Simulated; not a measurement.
# What PBE and PBE0 cost for C10H23ClSi

C10H23ClSi has 35 atoms, and is taken here with a charge of +1 and with spin multiplicity 2. A run at the PBE0-D4/def2-SVP level (291 basis functions) took 42 s, on 4 threads of an Arm Neoverse V1.

Neighbour distances: Si–Cl 2.11 Å, Si–C 1.88 to 1.89 Å, C–C 1.53 to 1.54 Å, C–H 1.11 Å. Single points, run with an electronic-structure code. Settings: def2-SVP (291 functions); unrestricted; no search from other starts. Hardware for each run: 4 threads of an Arm Neoverse V1.

| Method | Energy (hartree) | Wall time | Notes |
| --- | --- | --- | --- |
| PBE-D4 | −1142.98022 | 23 s | started from an earlier run |
| PBE0-D4 | −1143.11152 | 42 s |  |

No ratio is drawn from the two times, since the runs differ in settings.

The PBE0-D4 run was launched with `dft run in.yaml --threads 4 --pin off --events-out ev --progress --plain --max-ram 6963MiB`.

Times are wall-clock times, each measured once on a host shared with other jobs, which makes it rough. The program was a development build of December 2026, and later builds may differ in speed. Results belong to these settings; their convergence is not shown here.
